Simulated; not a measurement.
GeSiNCl at 2 levels of theory: results, times and hardware

GeSiNCl (SMILES Cl[Si][N][Ge]) has 4 atoms, and is taken here as neutral and with spin multiplicity 3, which need not be its ground state. A run at the CCSD(T)/def2-TZVPP level (163 basis functions) took 1.7 min, on 2 threads of an Arm Neoverse V2.

Neighbour distances: Ge–N 1.73 Å, Si–Cl 2.08 Å, Si–N 1.64 Å. Single point, computed with an electronic-structure code. Settings: def2-TZVPP (163 functions); unrestricted. CCSD(T) (20 frozen orbitals) took 1.7 min on 2 threads of an Arm Neoverse V2. Result: energy −2879.02643 hartree, correlation energy −0.73787 hartree.

⟨S²⟩ of the unrestricted determinant reaches 2.28, against 2.00 for a pure spin state.

Another geometry was used too. Neighbour distances: Ge–N 1.65 Å, Si–Cl 2.09 Å, Si–N 1.70 Å. Single point, run with an electronic-structure code. Settings: def2-SVP (82 functions); unrestricted; no search from other starts. r²SCAN-D4 took 3.3 s on 2 threads of an Arm Neoverse V2. Result: energy −2880.78986 hartree.

The CCSD(T)/def2-TZVPP run was launched with:
    dft run input.yaml --threads 2 --pin off --max-ram 4350MiB --events-out events.jsonl --progress --plain --runs-dir runs

Each time is the wall time of a single run on a host shared with other jobs, which makes it rough. The times of the program are those of a development build of December 2026. Unless noted, its times include a search for a lower state from other starts. The results hold for the settings shown, and need not be converged.
